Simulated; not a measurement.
# What HF and r²SCAN cost for C2H3FSiZn

C2H3FSiZn has 8 atoms, and is taken here as neutral and with spin multiplicity 1. A run at the r²SCAN-D4/def2-SVP level (106 basis functions) needed 7.2 s, on 2 threads of an AMD EPYC (Zen 3). Every run below took under a minute.

Neighbour distances include: Zn–Si 2.60 Å, Zn–C 2.00 Å, Si–F 1.65 Å, Si–C 1.87 Å. Single points, run with an electronic-structure code. Hardware for each run: 2 threads of an AMD EPYC (Zen 3).

| Method | Basis | Energy (hartree) | Wall time | Notes |
| --- | --- | --- | --- | --- |
| r²SCAN-D4 | def2-SVP (106 functions) | −2246.08886 | 7.2 s | no search from other starts |
| HF | STO-3G (45 functions) | −2217.28198 | 24 s |  |

No cost ratio is given, since the runs differ in settings. A busy host probably lengthened the run of HF/STO-3G.

The r²SCAN-D4/def2-SVP run was launched with `dft run input.yaml --threads 2 --pin off --max-ram 4350MiB --events-out events.jsonl --progress --plain --runs-dir runs`.

Each time is the wall time of a single run on a host shared with other jobs, which makes it rough. The program was a development build of December 2026, and later builds may differ in speed. Unless noted, its times include a search for a lower state from other starts. Results belong to these settings; their convergence is not shown here.
